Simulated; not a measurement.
# What HF and r²SCAN cost for C4H2

C4H2 (SMILES [C]#CC=[CH+]) has 6 atoms, and is taken here with a charge of +1 and with spin multiplicity 2. A run at the r²SCAN-D4/def2-SVP level (66 basis functions) needed 4.5 s, on 1 thread of an Arm Neoverse V1. Every run below took under ten seconds.

Neighbour distances: C–C 1.19 to 1.42 Å, C–H 1.07 to 1.11 Å. Single points, run with an electronic-structure code. Settings: unrestricted. Each run used 1 thread of an Arm Neoverse V1.

| Method | Basis | Energy (hartree) | Wall time | Notes |
| --- | --- | --- | --- | --- |
| r²SCAN-D4 | def2-SVP (66 functions) | −152.77898 | 4.5 s | no search from other starts |
| HF | STO-3G (22 functions) | −150.22690 | 0.73 s |  |

No ratio is drawn from the two times, since the runs differ in settings. ⟨S²⟩ of the unrestricted determinant reaches 1.44, against 0.75 for a pure spin state.

The r²SCAN-D4/def2-SVP run was launched with `dft run input.yaml --threads 1 --pin off --max-ram 2610MiB --events-out events.jsonl --progress --plain --runs-dir runs`.

Each time is the wall time of a single run on a shared host, where other jobs can slow it. The program was a development build of December 2026, and later builds may differ in speed. Unless noted, its times include a search for a lower state from other starts. The results hold for the settings shown, and need not be converged.
